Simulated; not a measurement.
How long does r²SCAN take for Pb32Se32?

The system is a supercell of composition Pb32Se32. A run at the r²SCAN level (64 atoms, 1×1×1 shifted k mesh) finished in 10 s, on one NVIDIA H100 GPU and 4 threads of an AMD EPYC 7R13 (Zen 3).

Cell: 64 atoms, edges of 12.200 Å, angles of 90°, 28.37 Å³ per atom. Single point with forces, populations, fields on a grid and analysis of states, run with an electronic-structure code. Settings: plane waves to 500 eV with PAW; a 1×1×1 shifted k mesh; no spin polarisation; symmetry off. r²SCAN took 10 s on one NVIDIA H100 GPU and 4 threads of an AMD EPYC 7R13 (Zen 3). Result: gap 0.57 eV, largest force 0.080 eV/Å.

Starting cell: 64 atoms, edges of 12.200 Å, angles of 90°, 28.37 Å³ per atom. Its atoms' positions may differ from those above. Relaxation of the atoms, computed with an electronic-structure code. Further output: populations. Settings: plane waves to 420 eV with PAW; a 1×1×1 shifted k mesh; no spin polarisation; symmetry off. PBEsol took 21 s on one NVIDIA H100 GPU and 4 threads of an AMD EPYC 7R13 (Zen 3). Result: gap 0.47 eV.

The r²SCAN run was launched with:
    dft run in.yaml --threads 4 --pin off --max-ram 42750MiB --runs-dir r --events-out ev --progress --plain --backend cuda --devices 0, --max-vram 37GiB

Times are wall-clock times, each measured once on a shared host, where other jobs can slow it. Other jobs may have used the GPU too. The times of the program are those of a development build of December 2026. Gaps lie between the cell's highest filled and lowest empty level on the k mesh. The results hold for the settings shown, and need not be converged.
